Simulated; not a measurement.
How long does r²SCAN take for WO3?

The system is a crystal of composition WO3. A run at the r²SCAN level (16 atoms, 5×5×3 k mesh) took 3.6 s, on 4 threads of an AMD EPYC 9R45 (Zen 5).

Cell: 16 atoms, space group P4/ncc, edges of 5.288, 5.288 and 7.863 Å, angles of 90°, 13.74 Å³ per atom. Single points with forces, stress, populations and field gradients, run with an electronic-structure code. Settings: a 5×5×3 k mesh; no spin polarisation. Each one ran with 4 threads of an AMD EPYC 9R45 (Zen 5).

Method  Basis        Gap (eV)  Pressure (GPa)  Largest force (eV/Å)  Wall time
LDA     PAW, 420 eV  0.95      −7.5            0.210                 1.6 s
PBEsol  PAW, 420 eV  0.99      −3.0            0.117                 1.6 s
r²SCAN  PAW, 500 eV  1.37      −3.8            0.501                 3.6 s

No ratio to LDA is drawn for r²SCAN, since the runs differ in settings.

The r²SCAN run was launched with:
    dft run input.yaml --threads 4 --pin off --max-ram 8192MiB --backend cpu --events-out ev --progress --plain --runs-dir out

Times are wall-clock times, each measured once on a shared host, where other jobs can slow it. The program was a development build of December 2026, and later builds may differ in speed. Gaps are read on the k mesh, which can miss the band edges. Results belong to these settings; their convergence is not shown here.
